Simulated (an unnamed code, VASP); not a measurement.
# SnBr2 at 9 levels of theory: results, times and hardware

The system is a crystal of composition SnBr2. A run at the G₀W₀@PBE level (3 atoms, 6×6×4 k mesh) finished in 4.0 min in the unnamed code, on one NVIDIA H100 GPU and 2 threads of an AMD EPYC 7R13 (Zen 3).

Cell: 3 atoms, space group P-3m1, edges of 4.300, 4.300 and 6.319 Å, angles of 90°, 90° and 120°, 33.73 Å³ per atom. Single points, computed with the unnamed code. Settings: no spin polarisation.

| Method | Basis | k mesh | Gap (eV) | Pressure (GPa) | Largest force (eV/Å) | Wall time | Hardware | Notes |
| --- | --- | --- | --- | --- | --- | --- | --- | --- |
| PBE | PAW, 420 eV | 12×12×4 | 1.84 | 1.6 | 0.046 | 9.8 s | 2 threads, Arm Neoverse N1 | also forces, stress and bands on a path |
| r²SCAN | PAW, 500 eV | 12×12×4 | 2.14 | 0.7 | 0.016 | 19 s | 2 threads, Arm Neoverse N1 | also forces, stress and bands on a path |
| HSE06 | PAW, 420 eV | 6×6×4 | 2.58 | 1.0 | 0.081 | 3.1 min | 2 threads, Arm Neoverse N1 | also forces, stress and bands on a path |
| PBE0 | PAW, 420 eV | 6×6×4 | 3.25 | 0.9 | 0.082 | 3.0 min | 2 threads, Arm Neoverse N1 | also forces, stress, bands on a path and fields on a grid |
| G₀W₀@HSE06 | PAW, 420 eV | 6×6×4 | 3.35 | – | – | 3.4 min | 1 × NVIDIA H100 + 2 threads, AMD EPYC 7R13 (Zen 3) | 554 empty bands; screening to 180 eV; contour deformation |
| G₀W₀@PBE | PAW, 420 eV | 6×6×4 | 3.04 | – | – | 4.0 min | 1 × NVIDIA H100 + 2 threads, AMD EPYC 7R13 (Zen 3) | 1076 empty bands; screening to 260 eV; contour deformation |
| G₀W₀@PBE0 | PAW, 420 eV | 6×6×4 | 3.55 | – | – | 3.8 min | 1 × NVIDIA H100 + 2 threads, AMD EPYC 7R13 (Zen 3) | 554 empty bands; screening to 180 eV; contour deformation |

No ratio to PBE is drawn for the higher levels, since the runs differ in hardware or settings. The 3.35 eV of G₀W₀@HSE06 is a quasiparticle gap; its starting point has 2.58 eV.

The cell is the same as above. Single points with forces and stress, run with VASP 6.6.1. Settings: no spin polarisation.

| Method | Basis | k mesh | Gap (eV) | Pressure (GPa) | Largest force (eV/Å) | Hardware | Notes |
| --- | --- | --- | --- | --- | --- | --- | --- |
| PBE | PAW (Br, Sn_d), 500 eV | 6×6×2 | 1.84 | 1.6 | 0.045 | 1 MPI rank, Intel Xeon Platinum 8375C (Ice Lake) |  |
| r²SCAN+rVV10 | PAW (Br, Sn_d), 550 eV | 6×6×4 | 2.09 | 0.1 | 0.011 | 1 MPI rank, Intel Xeon Platinum 8375C (Ice Lake) |  |
| PBE0 | PAW (Br, Sn_d), 400 eV | 6×6×4 | 3.26 | 0.9 | 0.082 | 4 MPI ranks, Intel Xeon Platinum 8375C (Ice Lake) | also fields on a grid |

Starting cell: 3 atoms, space group P-3m1, edges of 4.314, 4.314 and 6.340 Å, angles of 90°, 90° and 120°, 34.05 Å³ per atom. Relaxations of cell and atoms, computed with the unnamed code. Settings: a 6×6×4 k mesh; no spin polarisation. Hardware for each run: 2 threads of an Arm Neoverse V1.

| Method | Basis | Relaxed volume (Å³/atom) | Gap (eV) | Wall time | Notes |
| --- | --- | --- | --- | --- | --- |
| PBE-D4 | PAW, 420 eV | 33.94 | 1.86 | 4.8 s | also fields on a grid |
| r²SCAN+rVV10 | PAW, 500 eV | 33.74 | 2.09 | 22 s |  |

No ratio is drawn from the two times, since the runs differ in settings.

The r²SCAN+rVV10 (unnamed code) run was launched with `dft run input.yaml --threads 2 --pin off --max-ram 2211MiB --backend cpu --events-out ev --progress --plain --runs-dir out`.

Times are wall-clock times, each measured once on a host shared with other jobs, which makes it rough. Other jobs may have used the GPU too. The unnamed code was a development build of December 2026, and later builds may differ in speed. Gaps are read on the k mesh, which can miss the band edges. The results hold for the settings shown, and need not be converged.
